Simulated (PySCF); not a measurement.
# How long does MP2 take for CH3ClF2Ge?

CH3ClF2Ge (SMILES [CH3][Ge]([F])([F])[Cl]) has 8 atoms, and is taken here as neutral and with spin multiplicity 1. A run at the MP2/6-31G** level (107 basis functions) took 75 s in PySCF, on 1 thread of an Intel Xeon at 2.7 GHz. Every run below took under five minutes.

Neighbour distances: Ge–Cl 2.12 Å, Ge–F 1.72 Å, Ge–C 1.92 Å, C–H 1.09 Å. Single points with forces, run with PySCF 2.14.0. Each one ran with 1 thread of an Intel Xeon at 2.7 GHz.
- BLYP (def2-SVPD, 155 functions): 1.8 min; energy −2776.37820 hartree, HOMO–LUMO gap 6.43 eV, dipole 3.32 D
- TPSS (def2-SVPD, 155 functions): 2.4 min; energy −2776.38685 hartree, HOMO–LUMO gap 6.88 eV, dipole 3.31 D
- HF (def2-SVP, 107 functions): 24 s; energy −2772.89733 hartree, HOMO–LUMO gap 16.61 eV, dipole 3.60 D
- B3LYP (6-31G*, 105 functions; Cartesian functions): 72 s; energy −2776.68818 hartree, HOMO–LUMO gap 8.59 eV, dipole 3.35 D
- PBE0 (def2-SVP, 107 functions): 73 s; energy −2775.69138 hartree, HOMO–LUMO gap 9.37 eV, dipole 3.33 D
- MP2 (6-31G**, 107 functions; 17 frozen orbitals): 75 s; energy −2774.05860 hartree, correlation energy −0.86966 hartree

With matching settings and hardware, TPSS/def2-SVPD took about 1.3 times as long as BLYP/def2-SVPD. No ratio to BLYP/def2-SVPD is drawn for B3LYP/6-31G*, PBE0/def2-SVP or MP2/6-31G**, since the runs differ in settings.

The MP2/6-31G** run was launched with `OMP_NUM_THREADS=1 python calc.py`.

Times are wall-clock times, each measured once on a host shared with other jobs, which makes it rough. Results belong to these settings; their convergence is not shown here.
